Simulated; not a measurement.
What PBEsol and r²SCAN cost for NbMo3C4

The system is a crystal of composition NbMo3C4. A run at the r²SCAN level (8 atoms, 12×12×12 k mesh) needed 2.2 min, on 1 thread of an Arm Neoverse V1.

Cell: 8 atoms, space group R-3m, edges of 10.474 Å, angles of 17.1°, 10.80 Å³ per atom. Single point with forces, stress and populations, computed with an electronic-structure code. Settings: plane waves to 500 eV with PAW; a 12×12×12 k mesh; no spin polarisation. r²SCAN took 2.2 min on 1 thread of an Arm Neoverse V1. Result: no gap, pressure −6.7 GPa, largest force 0.108 eV/Å.

Another cell: 8 atoms, space group R-3m, edges of 10.805 Å, angles of 16.1°, 10.57 Å³ per atom. Single point with forces and stress, run with an electronic-structure code. Settings: plane waves to 420 eV with PAW; a 12×12×12 k mesh; no spin polarisation. PBEsol took 37 s on 1 thread of an Arm Neoverse V1. Result: no gap, pressure −5.9 GPa, largest force 0.759 eV/Å.

The forces show that the atoms are well away from equilibrium.

The r²SCAN run was launched with:
    dft run input.yaml --threads 1 --pin off --max-ram 2560MiB --backend cpu --events-out ev --progress --plain --runs-dir out

Times are wall-clock times, each measured once on a shared host, where other jobs can slow it. The program was a development build of December 2026, and later builds may differ in speed. Results belong to these settings; their convergence is not shown here.
